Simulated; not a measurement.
# What PBE and HSE06 cost for NaGa16O24

The system is a supercell of composition NaGa16O24 with a charge of −1 per cell. A run at the HSE06 level (41 atoms, 1×1×1 shifted k mesh) needed 56 s, on 8 threads of an Intel Xeon Platinum 8259CL (Cascade Lake), building on an earlier run. Every run below took under a minute.

Cell: 41 atoms, edges of 5.399, 10.798 and 10.798 Å, angles of 55.9°, 9.82 Å³ per atom. Single points with forces, computed with an electronic-structure code. Settings: a 1×1×1 shifted k mesh; no spin polarisation. Each one ran with 8 threads of an Intel Xeon Platinum 8259CL (Cascade Lake).
- PBE (plane waves to 550 eV with PAW (an earlier set)): 6.7 s; gap 2.33 eV, largest force 0.004 eV/Å
- r²SCAN (plane waves to 500 eV with PAW (an earlier set)): 9.6 s; gap 2.42 eV, largest force 0.119 eV/Å
- HSE06 (plane waves to 420 eV with PAW (an earlier set); started from an earlier run; also populations and analysis of states): 56 s; gap 2.87 eV, largest force 0.129 eV/Å

No ratio to PBE is drawn for r²SCAN or HSE06, since the runs differ in settings. At one k point in this cell, the results of HSE06 may be off.

The HSE06 run was launched with `dft run input.yaml --threads 8 --pin off --max-ram 18841MiB --backend cpu --events-out ev --progress --plain --runs-dir out`.

Each time is the wall time of a single run on a shared host, where other jobs can slow it. The times of the program are those of a development build of December 2026. Gaps lie between the cell's highest filled and lowest empty level on the k mesh. The 1×1×1 mesh is coarse, and a denser one would cost more. Results belong to these settings; their convergence is not shown here.
